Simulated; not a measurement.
How long does r²SCAN take for C4H6Na?

C4H6Na has 11 atoms, and is taken here with a charge of +1 and with spin multiplicity 1. A run at the r²SCAN-D4/def2-SVP level (101 basis functions) took 5.4 s, on 2 threads of an Intel Xeon at 2.5 GHz (Skylake/Cascade Lake). Every run below took under ten seconds.

Neighbour distances: Na–C 2.63 to 2.66 Å, C–C 1.29 to 1.49 Å, C–H 1.08 to 1.10 Å. Single points, run with an electronic-structure code. Hardware for each run: 2 threads of an Intel Xeon at 2.5 GHz (Skylake/Cascade Lake).

Method     Basis                     Energy (hartree)  Wall time  Notes
r²SCAN-D4  def2-SVP (101 functions)  −317.77844        5.4 s      no search from other starts
HF         STO-3G (35 functions)     −312.81507        0.88 s

No ratio is drawn from the two times, since the runs differ in settings.

The r²SCAN-D4/def2-SVP run was launched with:
    dft run input.yaml --threads 2 --pin off --max-ram 4350MiB --events-out events.jsonl --progress --plain --runs-dir runs

Each time is the wall time of a single run on a shared host, where other jobs can slow it. The times of the program are those of a development build of December 2026. Unless noted, its times include a search for a lower state from other starts. The results hold for the settings shown, and need not be converged.
